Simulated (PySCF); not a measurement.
# How long does PBE0 take for C5H11As?

C5H11As (SMILES CC1CC[AsH]C1) has 17 atoms, and is taken here as neutral and with spin multiplicity 1. An NMR calculation at the PBE0/ANO-RCC-VDZP level (152 basis functions) took 38 s in PySCF, on 1 thread of an Arm Neoverse V1. Every run below took under a minute.

Neighbour distances: C–As 1.98 to 2.00 Å, C–C 1.52 to 1.53 Å, As–H 1.51 Å, C–H 1.09 to 1.10 Å. NMR calculations, computed with PySCF 2.14.0 (with in-house routines). Settings: density fitting. Hardware for each run: 1 thread of an Arm Neoverse V1.
- PBE (pcSseg-1, 181 functions; also field gradients): 36 s; mean C shielding 146.6 ppm, mean H shielding 29.85 ppm, HOMO–LUMO gap 5.49 eV
- PBE0 (ANO-RCC-VDZP, 152 functions): 38 s; mean C shielding 157.1 ppm, mean H shielding 30.09 ppm, HOMO–LUMO gap 6.85 eV

No ratio is drawn from the two times, since the runs differ in settings.

Times are wall-clock times, each measured once on a host shared with other jobs, which makes it rough. Results belong to these settings; their convergence is not shown here.
